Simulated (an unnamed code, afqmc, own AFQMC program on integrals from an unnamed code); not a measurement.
The cost of calculations on CHGe

CHGe has 3 atoms, and is taken here as neutral and with spin multiplicity 4, which need not be its ground state. A run at the AFQMC/CISD/cc-pVTZ level (87 basis functions) finished in afqmc, on one NVIDIA H100 GPU and 2 threads of an AMD EPYC 7R13 (Zen 3), building on an earlier run.

Neighbour distances: Ge–C 1.78 Å, Ge–H 1.54 Å. Single points, run with the unnamed code. Settings: unrestricted.

Method    Basis                       Energy (hartree)  Correlation energy (hartree)  Wall time  Hardware                                           Notes
LDA       cc-pVDZ (46 functions)      −2111.82433       –                             3.7 s      1 thread, AMD EPYC 7R13 (Zen 3)
PBE       cc-pVDZ (46 functions)      −2115.00285       –                             7.5 s      1 thread, AMD EPYC 7R13 (Zen 3)
r²SCAN    cc-pVDZ (46 functions)      −2115.33621       –                             19 s       1 thread, AMD EPYC 7R13 (Zen 3)
HF        cc-pVDZ (46 functions)      −2113.51463       –                             3.3 s      1 thread, AMD EPYC 7R13 (Zen 3)
B3LYP     cc-pVDZ (46 functions)      −2115.41263       –                             6.5 s      1 thread, AMD EPYC 7R13 (Zen 3)
PBE0      cc-pVDZ (46 functions)      −2115.05728       –                             7.0 s      1 thread, AMD EPYC 7R13 (Zen 3)
ωB97M-V   cc-pVDZ (46 functions)      −2115.22903       –                             15 s       1 thread, AMD EPYC 7R13 (Zen 3)
B2PLYP    cc-pVDZ (46 functions)      −2114.90249       –                             5.5 s      1 thread, AMD EPYC 7R13 (Zen 3)                    15 frozen orbitals
RPA@PBE   cc-pVDZ (46 functions)      −2113.79841       −0.31134                      9.0 s      1 thread, AMD EPYC 7R13 (Zen 3)                    15 frozen orbitals
CCSD(T)   cc-pVDZ (46 functions)      −2113.70423       −0.18960                      18 s       1 thread, AMD EPYC 7R13 (Zen 3)                    15 frozen orbitals
CCSD(T)   def2-QZVPP (176 functions)  −2113.83992       −0.23785                      17 s       1 × NVIDIA H100 + 1 thread, AMD EPYC 7R13 (Zen 3)  15 frozen orbitals
CCSDT(Q)  cc-pVDZ (46 functions)      −2113.70776       −0.19312                      24 s       1 thread, AMD EPYC 7R13 (Zen 3)                    15 frozen orbitals
CCSDTQ    cc-pVDZ (46 functions)      −2113.70792       −0.19328                      1.9 min    1 × NVIDIA H100 + 1 thread, AMD EPYC 7R13 (Zen 3)  15 frozen orbitals

No ratio to PBE/cc-pVDZ is drawn for the higher levels, because of different hardware or settings or searches for a lower state. CCSDTQ/cc-pVDZ lies 3.69 millihartree below CCSD(T)/cc-pVDZ.

The geometry is the same as above. Single point, computed with afqmc (an in-house AFQMC program). Settings: cc-pVTZ (87 functions); unrestricted; 9 correlated electrons; integrals made beforehand; AFQMC/CISD (phaseless, with the CISD trial state; statistical error 0.18 millihartree) on one NVIDIA H100 GPU and 2 threads of an AMD EPYC 7R13 (Zen 3). Result: energy −2113.82365 hartree.

The AFQMC/CISD/cc-pVTZ run was launched with:
    afqmc ham --method phaseless --trial cisd --walkers 1400 --populations 20 --least-time 60 --time-step 0.005 --steps-per-block 50 --equilibration-blocks 28 --max-blocks 4000 --target-error 0.00018 --factor-cut 1e-05 --start spin_pure --seed 8936 --release-times 0.24,0.51,0.99,1.62,2.4 --release-step 0.03 --release-every 3 --taylor-order 6

Times are wall-clock times, each measured once on a shared host, where other jobs can slow it. Other jobs may have used the GPU too. The times of the unnamed code are those of a development build of December 2026. Unless noted, its times include a search for a lower state from other starts. The results hold for the settings shown, and need not be converged.
